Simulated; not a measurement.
# What PBE and CCSDT(Q) cost for CHGeP

CHGeP has 4 atoms, and is taken here with a charge of +1 and with spin multiplicity 2. A run at the CCSDT(Q)/cc-pVDZ level (64 basis functions) needed 1.9 min, on 1 thread of an Arm Neoverse V2.

Neighbour distances: Ge–P 2.23 Å, C–P 1.66 Å, Ge–H 1.55 Å. Single points, run with an electronic-structure code. Settings: cc-pVDZ (64 functions). Hardware for each run: 1 thread of an Arm Neoverse V2.

| Method | Energy (hartree) | Correlation energy (hartree) | Wall time | Notes |
| --- | --- | --- | --- | --- |
| LDA | −2451.74444 | – | 6.0 s | unrestricted |
| PBE | −2456.02097 | – | 14 s | unrestricted |
| r²SCAN | −2456.47136 | – | 13 s | unrestricted; also forces |
| HF | −2454.08273 | – | 11 s | unrestricted |
| B3LYP | −2456.59751 | – | 5.5 s | unrestricted |
| BHLYP | −2456.48422 | – | 6.0 s | unrestricted |
| PBE0 | −2456.08967 | – | 6.5 s | unrestricted; also forces |
| B2PLYP | −2455.94577 | – | 17 s | 20 frozen orbitals; unrestricted |
| MP2 | −2454.31299 | −0.23025 | 34 s | 15 frozen orbitals; unrestricted; also forces |
| RPA@PBE | −2454.52870 | −0.53231 | 18 s | 20 frozen orbitals; unrestricted |
| MRCISD+Q(9,9) | −2454.39055 | – | 33 s | frozen core; restricted open-shell |
| BCCD(T) | −2454.39228 | −0.33924 | 40 s | 20 frozen orbitals; restricted open-shell |
| CCSDT(Q) | −2454.39722 | −0.34418 | 1.9 min | 20 frozen orbitals; restricted open-shell |

No ratio to PBE is drawn for the higher levels, because of different settings or searches for a lower state. ⟨S²⟩ of the unrestricted determinant reaches 2.21, against 0.75 for a pure spin state. The T1 diagnostic reaches 0.081, so coupled cluster is less dependable here than usual.

The CCSDT(Q) run was launched with `dft run in.yaml --threads 1 --pin off --events-out ev --progress --plain --max-ram 2393MiB`.

Each time is the wall time of a single run on a shared host, where other jobs can slow it. The program was a development build of December 2026, and later builds may differ in speed. Unless noted, its times include a search for a lower state from other starts. The results hold for the settings shown, and need not be converged.
